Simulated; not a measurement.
C5H9NOS: results and run times by method

C5H9NOS (SMILES COC1CC(S)C1=N) has 17 atoms, and is taken here as neutral and with spin multiplicity 1. A run at the CCSD(T)/def2-SVP level (161 basis functions) took 87 s, on 2 threads of an Intel Xeon at 2.7 GHz. Every run below took under five minutes.

Neighbour distances include: C–S 1.81 Å, C–O 1.38 to 1.40 Å, C–N 1.26 Å, C–C 1.51 to 1.56 Å. Single points, run with an electronic-structure code. Each run used 2 threads of an Intel Xeon at 2.7 GHz.

Method   Basis                       Energy (hartree)  Correlation energy (hartree)  Wall time  Notes
MP2      def2-TZVPP (385 functions)  −722.93664        −1.44343                      41 s       12 frozen orbitals
CCSD(T)  def2-SVP (161 functions)    −722.26090        −1.27509                      87 s       12 frozen orbitals

No ratio is drawn from the two times, since the runs differ in settings.

Another geometry was used too. Neighbour distances include: C–S 1.82 Å, C–O 1.41 Å, C–N 1.25 Å, C–C 1.50 to 1.54 Å. Single point, run with an electronic-structure code. Settings: def2-SVP (161 functions); no search from other starts. r²SCAN-D4 took 3.6 s on 2 threads of an Intel Xeon at 2.7 GHz. Result: energy −723.46896 hartree, HOMO–LUMO gap 3.83 eV.

The CCSD(T)/def2-SVP run was launched with:
    dft run input.yaml --threads 2 --pin off --max-ram 5220MiB --events-out events.jsonl --progress --plain --runs-dir runs

Each time is the wall time of a single run on a host shared with other jobs, which makes it rough. The program was a development build of December 2026, and later builds may differ in speed. Unless noted, its times include a search for a lower state from other starts. Results belong to these settings; their convergence is not shown here.
